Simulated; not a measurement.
# The cost of calculations on In13P13H30

In13P13H30 has 56 atoms, and is taken here with a charge of +1 and with spin multiplicity 2. A run at the PBE0-D4/def2-TZVP level (1311 basis functions) needed 60 s, on one NVIDIA H100 GPU and 11 threads of an AMD EPYC 7R13 (Zen 3). Every run below took under five minutes.

Neighbour distances: In–P 2.52 to 2.65 Å, In–H 1.74 Å, P–H 1.43 to 1.44 Å. Single points, computed with an electronic-structure code. Settings: def2-TZVP (1311 functions); unrestricted; no search from other starts; density fitting; core potential. Each one ran with one NVIDIA H100 GPU and 11 threads of an AMD EPYC 7R13 (Zen 3).

| Method | Energy (hartree) | Wall time | Notes |
| --- | --- | --- | --- |
| PBE-D4 | −6925.93290 | 23 s | started from an earlier run |
| PBE0-D4 | −6926.32451 | 60 s |  |
| ωB97M-V | −6926.84505 | 1.7 min |  |

No ratio to PBE-D4 is drawn for PBE0-D4 or ωB97M-V, since the runs differ in settings.

The PBE0-D4 run was launched with `dft run in.yaml --threads 11 --pin off --events-out ev --progress --plain --max-ram 174080MiB --backend cuda --devices 0, --max-vram 75GiB`.

Times are wall-clock times, each measured once on a host shared with other jobs, which makes it rough. The times of the program are those of a development build of December 2026. The results hold for the settings shown, and need not be converged.
